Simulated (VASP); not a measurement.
# MgO at 3 levels of theory: results, times and hardware

The system is a crystal of composition MgO. A relaxation of cell and atoms at the HSE06 level (2 atoms, 3×3×3 k mesh) finished in 1.8 min in VASP, with 1 MPI rank on an Intel Xeon Platinum 8488C (Sapphire Rapids). Every run below took under five minutes.

Starting cell: 2 atoms, space group I4/mmm, edges of 2.900, 2.900 and 2.929 Å, angles of 59.7°, 59.7° and 60.7°, 8.71 Å³ per atom. Relaxations of cell and atoms, computed with VASP 6.6.1. Settings: no spin polarisation.
- PBE (plane waves to 600 eV with PAW (Mg, O); 6×6×6 mesh): 11 s with 1 MPI rank on an Intel Xeon 6975P-C (Granite Rapids); relaxed volume 9.58 Å³/atom, gap 4.49 eV
- r²SCAN (plane waves to 660 eV with PAW (Mg, O); 6×6×6 mesh): 93 s with 1 MPI rank on an Intel Xeon Platinum 8488C (Sapphire Rapids); relaxed volume 9.22 Å³/atom, gap 5.74 eV
- HSE06 (plane waves to 600 eV with PAW (Mg, O); 3×3×3 mesh): 1.8 min with 1 MPI rank on an Intel Xeon Platinum 8488C (Sapphire Rapids); relaxed volume 9.26 Å³/atom, gap 6.58 eV

No ratio to PBE is drawn for r²SCAN or HSE06, since the runs differ in hardware and settings. The times of r²SCAN and HSE06 include a first relaxation with PBE, which took 12 s and 7.9 s.

Each step of the HSE06 run was launched with `mpirun -np 1 vasp_std > vasp.out`.

Each time is the wall time of a single run on a shared host, where other jobs can slow it. Gaps are read on the k mesh, which can miss the band edges. The 3×3×3 mesh is coarse, and a denser one would cost more. Results belong to these settings; their convergence is not shown here.
